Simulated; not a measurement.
# BeBNH2IF: results and run times by method

BeBNH2IF (SMILES [F][Be][NH]BI) has 7 atoms, and is taken here as neutral and with spin multiplicity 1. A run at the CCSD(T)/def2-SVP level (87 basis functions) took 37 s, on 1 thread of an AMD EPYC (Zen 3). Every run below took under a minute.

Neighbour distances include: B–I 2.16 Å, Be–F 1.39 Å, B–N 1.40 Å, Be–N 1.53 Å. Single points, computed with an electronic-structure code. Settings: core potential. Hardware for each run: 1 thread of an AMD EPYC (Zen 3).
- PBE0 (def2-TZVPD, 213 functions; also forces): 36 s; energy −493.16177 hartree, HOMO–LUMO gap 6.66 eV, dipole 1.57 D
- MP2 (def2-TZVPP, 190 functions; 7 frozen orbitals): 17 s; energy −492.43181 hartree, correlation energy −1.12243 hartree
- CCSD(T) (def2-SVP, 87 functions; 7 frozen orbitals): 37 s; energy −491.68553 hartree, correlation energy −0.62432 hartree

No ratio to PBE0/def2-TZVPD is drawn for MP2/def2-TZVPP or CCSD(T)/def2-SVP, since the runs differ in settings.

Another geometry was used too. Neighbour distances include: B–I 2.12 Å, Be–F 1.37 Å, B–N 1.39 Å, Be–N 1.54 Å. Single point, computed with an electronic-structure code. Settings: def2-SVP (87 functions); no search from other starts; core potential. r²SCAN-D4 took 7.9 s on 1 thread of an AMD EPYC (Zen 3). Result: energy −493.13973 hartree.

A busy host probably lengthened the run of r²SCAN-D4.

The CCSD(T)/def2-SVP run was launched with `dft run input.yaml --threads 1 --pin off --max-ram 2610MiB --events-out events.jsonl --progress --plain --runs-dir runs`.

Each time is the wall time of a single run on a host shared with other jobs, which makes it rough. The times of the program are those of a development build of December 2026. Unless noted, its times include a search for a lower state from other starts. The results hold for the settings shown, and need not be converged.
